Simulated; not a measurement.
# C9H12: results and run times by method

C9H12 (SMILES Cc1ccc(C)c(C)c1) has 21 atoms, and is taken here as neutral and with spin multiplicity 1. A run at the CCSD(T)/def2-TZVPP level (447 basis functions) finished in 36 s, on one NVIDIA H100 GPU and 2 threads of an AMD EPYC 7R13 (Zen 3). Every run below took under a minute.

Neighbour distances: C–C 1.39 to 1.50 Å, C–H 1.09 Å. Single points, computed with an electronic-structure code. Each one ran with one NVIDIA H100 GPU and 2 threads of an AMD EPYC 7R13 (Zen 3).

| Method | Basis | Energy (hartree) | Correlation energy (hartree) | HOMO–LUMO gap (eV) | Dipole (D) | Wall time | Notes |
| --- | --- | --- | --- | --- | --- | --- | --- |
| LDA | def2-TZVPP (447 functions) | −347.05243 | – | 4.62 | – | 3.3 s |  |
| BLYP-D4 | def2-TZVPP (447 functions) | −350.18779 | – | 4.67 | – | 4.2 s |  |
| B97M-V | def2-TZVPP (447 functions) | −350.34836 | – | 5.06 | – | 5.0 s |  |
| r²SCAN-D4 | def2-TZVPP (447 functions) | −350.11716 | – | 5.02 | 0.43 | 5.5 s | also forces |
| HSE06-D4 | def2-TZVPP (447 functions) | −349.89025 | – | 5.78 | – | 4.4 s |  |
| PBE0-D4 | def2-TZVPP (447 functions) | −349.91259 | – | 6.54 | – | 3.9 s |  |
| r²SCAN0-D4 | def2-TZVPP (447 functions) | −350.08562 | – | 6.74 | – | 5.5 s |  |
| B2PLYP | def2-TZVPP (447 functions) | −349.99907 | – | – | – | 6.5 s | 9 frozen orbitals |
| MP2 | def2-TZVP (351 functions) | −349.50621 | −1.44693 | – | – | 4.6 s | 9 frozen orbitals; scalar-relativistic |
| RPA@PBE | def2-TZVPP (447 functions) | −350.25205 | −2.39223 | – | – | 8.0 s | 9 frozen orbitals |
| CCSD(T) | def2-TZVPP (447 functions) | −349.54136 | −1.60446 | – | – | 36 s | 9 frozen orbitals |

No ratio to LDA/def2-TZVPP is drawn for the higher levels, because of different settings or a GPU on a shared host.

The CCSD(T)/def2-TZVPP run was launched with `dft run in.yaml --threads 2 --pin off --events-out ev --progress --plain --max-ram 22528MiB --backend cuda --devices 0, --max-vram 18GiB`.

Times are wall-clock times, each measured once on a host shared with other jobs, which makes it rough. Other jobs may have used the GPU too. The times of the program are those of a development build of December 2026. Unless noted, its times include a search for a lower state from other starts. Results belong to these settings; their convergence is not shown here.
